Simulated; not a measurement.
# How long does CCSD(T) take for GaBr3?

GaBr3 has 4 atoms, and is taken here as neutral and with spin multiplicity 1. A run at the CCSD(T)/def2-SVP level (128 basis functions) needed 18 s, on 4 threads of an Arm Neoverse V2, building on an earlier run. Every run below took under a minute.

Neighbour distances: Br–Br 2.53 Å, Ga–Br 2.34 to 2.52 Å. Single points, computed with an electronic-structure code. Settings: no search from other starts; started from an earlier run. Hardware for each run: 4 threads of an Arm Neoverse V2.

| Method | Basis | Energy (hartree) | Correlation energy (hartree) | HOMO–LUMO gap (eV) | Dipole (D) | Wall time | Notes |
| --- | --- | --- | --- | --- | --- | --- | --- |
| PBE-D4 | def2-TZVP (192 functions) | −9645.96235 | – | 1.87 | 3.63 | 2.0 s | also forces |
| r²SCAN-D4 | def2-TZVP (192 functions) | −9647.34040 | – | 2.12 | – | 4.0 s |  |
| PBE0-D4 | def2-TZVP (192 functions) | −9646.25073 | – | 3.57 | – | 3.9 s |  |
| ωB97M-V | def2-TZVP (192 functions) | −9646.84590 | – | 6.77 | – | 11 s |  |
| ωB97X-V | def2-TZVP (192 functions) | −9646.48378 | – | 6.87 | – | 9.0 s |  |
| CCSD(T) | def2-SVP (128 functions) | −9640.26964 | −0.92725 | – | – | 18 s | 36 frozen orbitals |

No ratio to PBE-D4/def2-TZVP is drawn for the higher levels, since the runs differ in settings.

The CCSD(T)/def2-SVP run was launched with `dft run in.yaml --threads 4 --pin off --events-out ev --progress --plain --max-ram 4787MiB`.

Each time is the wall time of a single run on a host shared with other jobs, which makes it rough. The times of the program are those of a development build of December 2026. The results hold for the settings shown, and need not be converged.
